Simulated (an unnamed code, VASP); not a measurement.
# YCl: results and run times by method

The system is a crystal of composition YCl. A relaxation of cell and atoms at the r²SCAN level (2 atoms, 14×14×14 k mesh) needed 84 s in the unnamed code, on 1 thread of an Intel Xeon at 2.5 GHz (Skylake/Cascade Lake).

Starting cell: 2 atoms, space group Fm-3m, edges of 3.802 Å, angles of 60°, 19.43 Å³ per atom. Relaxation of cell and atoms, run with the unnamed code. Settings: plane waves to 500 eV with PAW; a 14×14×14 k mesh; no spin polarisation. r²SCAN took 84 s on 1 thread of an Intel Xeon at 2.5 GHz (Skylake/Cascade Lake). Result: relaxed volume 21.32 Å³/atom, no gap.

Another cell: 2 atoms, space group Fm-3m, edges of 3.952 Å, angles of 60°, 21.82 Å³ per atom. Single point, run with VASP 6.6.1. Settings: plane waves to 520 eV with PAW (Cl, Y_sv); a 14×14×14 k mesh; no spin polarisation; PBE. Result: no gap, pressure 0.0 GPa.

The r²SCAN run was launched with `dft run input.yaml --threads 1 --pin off --max-ram 2560MiB --backend cpu --events-out ev --progress --plain --runs-dir out`.

Times are wall-clock times, each measured once on a host shared with other jobs, which makes it rough. The times of the unnamed code are those of a development build of December 2026. Results belong to these settings; their convergence is not shown here.
